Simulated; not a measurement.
# The cost of calculations on Ti3In

The system is a crystal of composition Ti3In. A relaxation of cell and atoms at the r²SCAN level (8 atoms, 6×6×8 k mesh) finished in 2.9 min, on 1 thread of an Arm Neoverse V1.

Starting cell: 8 atoms, space group P6_3/mmc, edges of 5.903, 5.903 and 4.774 Å, angles of 90°, 90° and 120°, 18.01 Å³ per atom. Relaxations of cell and atoms, computed with an electronic-structure code. Settings: a 6×6×8 k mesh; no spin polarisation.
- PBE (plane waves to 420 eV with PAW): 3.4 min on 1 thread of an Intel Xeon at 2.5 GHz (Skylake/Cascade Lake); relaxed volume 18.19 Å³/atom, no gap
- r²SCAN (plane waves to 500 eV with PAW): 2.9 min on 1 thread of an Arm Neoverse V1; relaxed volume 17.98 Å³/atom, no gap

No cost ratio is given, since the runs differ in hardware and settings.

The r²SCAN run was launched with `dft run input.yaml --threads 1 --pin off --max-ram 2560MiB --backend cpu --events-out ev --progress --plain --runs-dir out`.

Times are wall-clock times, each measured once on a shared host, where other jobs can slow it. The program was a development build of December 2026, and later builds may differ in speed. The results hold for the settings shown, and need not be converged.
